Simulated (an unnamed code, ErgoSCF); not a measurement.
# The cost of calculations on C7H16

C7H16 has 23 atoms, and is taken here with a charge of +1 and with spin multiplicity 2. A run at the B3LYP/STO-2G level (51 basis functions) finished in 37 s in ErgoSCF, on 1 thread of an Intel Xeon Platinum 8259CL (Cascade Lake). Every run below took under a minute.

Neighbour distances: C–C 1.52 to 1.54 Å, C–H 1.09 to 1.10 Å. Single point, computed with ErgoSCF 3.8. Settings: STO-2G (51 functions); unrestricted. B3LYP took 37 s on 1 thread of an Intel Xeon Platinum 8259CL (Cascade Lake). Result: energy −264.86141 hartree.

Another geometry was used too. Neighbour distances: C–C 1.54 to 1.56 Å, C–H 1.08 to 1.09 Å. Single point, computed with the unnamed code. Settings: STO-3G (51 functions); unrestricted. HF took 4.5 s on 1 thread of an Arm Neoverse V2. Result: energy −270.85441 hartree.

The B3LYP/STO-2G run was launched with `ergo run.inp`.

Times are wall-clock times, each measured once on a host shared with other jobs, which makes it rough. The unnamed code was a development build of December 2026, and later builds may differ in speed. Unless noted, its times include a search for a lower state from other starts. Results belong to these settings; their convergence is not shown here.
